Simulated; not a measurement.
# C2H6AlClS at 3 levels of theory: results, times and hardware

C2H6AlClS has 11 atoms, and is taken here as neutral and with spin multiplicity 1. A run at the CCSD(T)/def2-SVP level (112 basis functions) needed 6.9 s, on 2 threads of an Intel Xeon 6975P-C (Granite Rapids). Every run below took under ten seconds.

Neighbour distances include: Al–Cl 2.12 Å, Al–S 2.54 Å, C–S 1.89 Å, Al–C 1.94 to 1.95 Å. Single points, computed with an electronic-structure code. Hardware for each run: 2 threads of an Intel Xeon 6975P-C (Granite Rapids).

| Method | Basis | Energy (hartree) | Correlation energy (hartree) | Wall time | Notes |
| --- | --- | --- | --- | --- | --- |
| MP2 | def2-TZVPP (272 functions) | −1179.12688 | −0.79847 | 6.0 s | 17 frozen orbitals |
| CCSD(T) | def2-SVP (112 functions) | −1178.55541 | −0.69518 | 6.9 s | 17 frozen orbitals |

No ratio is drawn from the two times, since the runs differ in settings.

Another geometry was used too. Neighbour distances include: Al–Cl 2.03 Å, Al–S 2.53 Å, C–S 1.88 Å, Al–C 1.99 to 2.01 Å. Single point, computed with an electronic-structure code. Settings: def2-SVP (112 functions); no search from other starts. r²SCAN-D4 took 1.2 s on 2 threads of an Intel Xeon 6975P-C (Granite Rapids). Result: energy −1180.19337 hartree, HOMO–LUMO gap 5.56 eV.

The CCSD(T)/def2-SVP run was launched with `dft run input.yaml --threads 2 --pin off --max-ram 5220MiB --events-out events.jsonl --progress --plain --runs-dir runs`.

Each time is the wall time of a single run on a shared host, where other jobs can slow it. The times of the program are those of a development build of December 2026. Unless noted, its times include a search for a lower state from other starts. Results belong to these settings; their convergence is not shown here.
